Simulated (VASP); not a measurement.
Cd4 at 2 levels of theory: results, times and hardware

The system is a slab of composition Cd4. A run at the r²SCAN level (4 atoms, 6×6×1 k mesh) took 4.6 min in VASP, with 1 MPI rank on an AMD EPYC 9R14 (Zen 4). Every run below took under five minutes.

Starting cell: 4 atoms, edges of 2.979, 2.979 and 20.426 Å, angles of 90°, 90° and 120°. Relaxation of the atoms, computed with VASP 6.6.1. Settings: plane waves to 450 eV with PAW (Cd); a 7×7×1 k mesh; no spin polarisation. PBE took 2.2 min with 1 MPI rank on an Intel Xeon Platinum 8488C (Sapphire Rapids). Result: no gap.

Another structure of this composition: 4 atoms, edges of 3.074, 3.074 and 19.813 Å, angles of 90°, 90° and 63.1°. Single point with forces and stress, run with VASP 6.6.1. Settings: plane waves to 440 eV with PAW (Cd); a 6×6×1 k mesh; no spin polarisation. r²SCAN took 4.6 min with 1 MPI rank on an AMD EPYC 9R14 (Zen 4). Result: no gap, largest force 0.217 eV/Å.

The time of r²SCAN includes a first step with PBE, which took 63 s.

Each step of the r²SCAN run was launched with:
    mpirun -np 1 vasp_std > vasp.out

Each time is the wall time of a single run on a host shared with other jobs, which makes it rough. Results belong to these settings; their convergence is not shown here.
